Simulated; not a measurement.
# What PBE and B3LYP cost for BSiHF

BSiHF has 4 atoms, and is taken here as neutral and with spin multiplicity 2. A run at the B3LYP-D4/def2-TZVPP level (118 basis functions) took 31 s, on 2 threads of an Arm Neoverse V2.

Neighbour distances: B–Si 1.91 Å, F–H 0.94 Å. No bond of normal length joins BSi and HF, which come within 2.09 Å. Single points, computed with an electronic-structure code. Settings: def2-TZVPP (118 functions); unrestricted. Each one ran with 2 threads of an Arm Neoverse V2.
- PBE-D4: 42 s; energy −414.36334 hartree
- r²SCAN-D4: 34 s; energy −414.55790 hartree
- B3LYP-D4: 31 s; energy −414.66956 hartree
- PBE0-D4: 26 s; energy −414.38930 hartree
- ωB97M-V: 38 s; energy −414.57317 hartree

No ratio to PBE-D4 is drawn for the higher levels, because of searches for a lower state. ⟨S²⟩ of the unrestricted determinant reaches 1.79, against 0.75 for a pure spin state.

The B3LYP-D4 run was launched with `dft run in.yaml --threads 2 --pin off --events-out ev --progress --plain --max-ram 4352MiB`.

Times are wall-clock times, each measured once on a host shared with other jobs, which makes it rough. The times of the program are those of a development build of December 2026. Unless noted, its times include a search for a lower state from other starts. The results hold for the settings shown, and need not be converged.
